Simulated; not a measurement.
# What HF and r²SCAN cost for CH2GeN

CH2GeN (SMILES [CH2]1[N]=[Ge]1) has 5 atoms, and is taken here as neutral and with spin multiplicity 2. A run at the r²SCAN-D4/def2-SVP level (70 basis functions) took 1.5 s, on 1 thread of an Intel Xeon 6975P-C (Granite Rapids). Every run below took under ten seconds.

Neighbour distances: Ge–N 1.74 Å, Ge–C 2.21 Å, C–N 1.36 Å, C–H 1.09 Å. Single points, run with an electronic-structure code. Settings: unrestricted. Each one ran with 1 thread of an Intel Xeon 6975P-C (Granite Rapids).
- r²SCAN-D4 (def2-SVP, 70 functions; no search from other starts): 1.5 s; energy −2170.58163 hartree
- HF (STO-3G, 30 functions): 0.63 s; energy −2143.94865 hartree

No cost ratio is given, since the runs differ in settings. ⟨S²⟩ of the unrestricted determinant reaches 1.39, against 0.75 for a pure spin state.

The r²SCAN-D4/def2-SVP run was launched with `dft run input.yaml --threads 1 --pin off --max-ram 2610MiB --events-out events.jsonl --progress --plain --runs-dir runs`.

Times are wall-clock times, each measured once on a host shared with other jobs, which makes it rough. The program was a development build of December 2026, and later builds may differ in speed. Unless noted, its times include a search for a lower state from other starts. The results hold for the settings shown, and need not be converged.
